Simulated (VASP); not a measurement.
# Cu2Cd2O at 2 levels of theory: results, times and hardware

The system is a crystal of composition Cu2Cd2O. A run at the r²SCAN level (5 atoms, 10×10×6 k mesh) needed 14 min in VASP, with 1 MPI rank on an AMD EPYC (Zen 5).

Cell: 5 atoms, space group P4/mmm, edges of 3.439, 3.439 and 6.505 Å, angles of 90°, 15.39 Å³ per atom. Single points with forces and stress, run with VASP 6.6.1. Settings: a 10×10×6 k mesh; no spin polarisation.
- PBE (plane waves to 600 eV with PAW (Cd, Cu, O)): 3.0 min with 1 MPI rank on an Intel Xeon; no gap, pressure 0.6 GPa, largest force 0.001 eV/Å
- r²SCAN (plane waves to 660 eV with PAW (Cd, Cu, O)): 14 min with 1 MPI rank on an AMD EPYC (Zen 5); no gap, pressure −3.4 GPa, largest force 0.012 eV/Å

No cost ratio is given, since the runs differ in hardware and settings. The time of r²SCAN includes a first step with PBE, which took 3.6 min.

Each step of the r²SCAN run was launched with `mpirun -np 1 vasp_std > vasp.out`.

Each time is the wall time of a single run on a host shared with other jobs, which makes it rough. The results hold for the settings shown, and need not be converged.
